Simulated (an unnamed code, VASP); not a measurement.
# Timings for Al10Si14C14N10: HSE06 and more

The system is an interface cell of composition Al10Si14C14N10. A run at the HSE06 level (48 atoms, 3×4×1 k mesh) finished in 28 s in the unnamed code, on one NVIDIA H100 GPU and 4 threads of an AMD EPYC 7R13 (Zen 3).

Cell: 48 atoms, edges of 5.110, 3.114 and 31.967 Å, angles of 90°. Single points with forces, populations and analysis of states, computed with the unnamed code. Settings: a 3×4×1 k mesh; no spin polarisation. Each one ran with one NVIDIA H100 GPU and 4 threads of an AMD EPYC 7R13 (Zen 3).

| Method | Basis | Gap (eV) | Largest force (eV/Å) | Wall time |
| --- | --- | --- | --- | --- |
| r²SCAN | PAW, 500 eV | 3.02 | 0.050 | 4.2 s |
| HSE06 | PAW, 420 eV | 3.56 | 0.058 | 28 s |

No ratio is drawn from the two times, since the runs differ in settings.

The cell is the same as above. Single points with forces and stress, computed with VASP 6.6.1. Settings: no spin polarisation.

| Method | Basis | k mesh | Gap (eV) | Largest force (eV/Å) | Hardware |
| --- | --- | --- | --- | --- | --- |
| PBEsol | PAW (Al, C, N, Si), 520 eV | 4×6×1 | 2.31 | 0.017 | 1 MPI rank, AMD EPYC (Zen 5) |
| r²SCAN | PAW (Al, C, N, Si), 580 eV | 3×4×1 | 3.03 | 0.051 | 1 MPI rank, Intel Xeon (Emerald Rapids) |

The HSE06 run was launched with `dft run in.yaml --threads 4 --pin off --max-ram 42750MiB --runs-dir r --events-out ev --progress --plain --backend cuda --devices 0, --max-vram 37GiB`.

Times are wall-clock times, each measured once on a shared host, where other jobs can slow it. Other jobs may have used the GPU too. The unnamed code was a development build of December 2026, and later builds may differ in speed. Gaps lie between the cell's highest filled and lowest empty level on the k mesh. Results belong to these settings; their convergence is not shown here.
